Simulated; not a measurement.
# The cost of calculations on TiRh2Ga

The system is a crystal of composition TiRh2Ga. A relaxation of cell and atoms at the r²SCAN level (4 atoms, 14×14×14 k mesh) took 2.5 min, on 1 thread of an Arm Neoverse V1.

Starting cell: 4 atoms, space group Fm-3m, edges of 4.334 Å, angles of 60°, 14.39 Å³ per atom. Relaxation of cell and atoms, computed with an electronic-structure code. Settings: plane waves to 500 eV with PAW; a 14×14×14 k mesh; no spin polarisation. r²SCAN took 2.5 min on 1 thread of an Arm Neoverse V1. Result: relaxed volume 14.05 Å³/atom, no gap.

Starting cell: 4 atoms, space group Fm-3m, edges of 4.303 Å, angles of 60°, 14.09 Å³ per atom. Relaxation of cell and atoms, computed with an electronic-structure code. Settings: plane waves to 420 eV with PAW; a 6×6×6 k mesh; no spin polarisation. PBE took 8.7 s on 1 thread of an Arm Neoverse V1. Result: relaxed volume 14.39 Å³/atom, no gap.

The r²SCAN run was launched with `dft run input.yaml --threads 1 --pin off --max-ram 2560MiB --backend cpu --events-out ev --progress --plain --runs-dir out`.

Each time is the wall time of a single run on a shared host, where other jobs can slow it. The times of the program are those of a development build of December 2026. Results belong to these settings; their convergence is not shown here.
